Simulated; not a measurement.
# What r²SCAN and CCSD(T) cost for C3H5BrOSi

C3H5BrOSi (SMILES C=CC(=O)[SiH2]Br) has 11 atoms, and is taken here as neutral and with spin multiplicity 1. A run at the CCSD(T)/def2-SVP level (131 basis functions) took 21 s, on 4 threads of an Arm Neoverse V1. Every run below took under a minute.

Neighbour distances include: Si–Br 2.26 Å, Si–C 1.94 Å, C–O 1.22 Å, C–C 1.34 to 1.48 Å. Single points, run with an electronic-structure code. Each one ran with 4 threads of an Arm Neoverse V1.
- MP2 (def2-TZVPP, 284 functions; 18 frozen orbitals): 8.1 s; energy −3053.92134 hartree, correlation energy −1.09666 hartree
- CCSD(T) (def2-SVP, 131 functions; 18 frozen orbitals): 21 s; energy −3053.15597 hartree, correlation energy −0.97259 hartree

No cost ratio is given, since the runs differ in settings.

Another geometry was used too. Neighbour distances include: Si–Br 2.22 Å, Si–C 1.92 Å, C–O 1.22 Å, C–C 1.33 to 1.47 Å. Single point, run with an electronic-structure code. Settings: def2-SVP (131 functions); no search from other starts. r²SCAN-D4 took 1.9 s on 4 threads of an Arm Neoverse V1. Result: energy −3055.51463 hartree.

The CCSD(T)/def2-SVP run was launched with `dft run input.yaml --threads 4 --pin off --max-ram 7830MiB --events-out events.jsonl --progress --plain --runs-dir runs`.

Times are wall-clock times, each measured once on a shared host, where other jobs can slow it. The program was a development build of December 2026, and later builds may differ in speed. Unless noted, its times include a search for a lower state from other starts. Results belong to these settings; their convergence is not shown here.
